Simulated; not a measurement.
# How long does r²SCAN take for Ba3Al2Si2?

The system is a crystal of composition Ba3Al2Si2. A relaxation of cell and atoms at the r²SCAN level (7 atoms, 6×6×6 k mesh) finished in 90 s, on 2 threads of an Arm Neoverse V1.

Starting cell: 7 atoms, space group Immm, edges of 10.326 Å, angles of 156.5°, 151.5° and 37.2°, 29.86 Å³ per atom. Relaxations of cell and atoms, computed with an electronic-structure code. Settings: a 6×6×6 k mesh; no spin polarisation. Each run used 2 threads of an Arm Neoverse V1.

| Method | Basis | Relaxed volume (Å³/atom) | Gap (eV) | Wall time |
| --- | --- | --- | --- | --- |
| PBE | PAW (an earlier set), 420 eV | 31.43 | none | 49 s |
| PBEsol | PAW (an earlier set), 420 eV | 30.11 | none | 46 s |
| r²SCAN | PAW (an earlier set), 500 eV | 31.57 | none | 90 s |

No ratio to PBE is drawn for r²SCAN, since the runs differ in settings.

The r²SCAN run was launched with `dft run input.yaml --threads 2 --pin off --max-ram 5632MiB --backend cpu --events-out ev --progress --plain --runs-dir out`.

Each time is the wall time of a single run on a shared host, where other jobs can slow it. The times of the program are those of a development build of December 2026. Results belong to these settings; their convergence is not shown here.
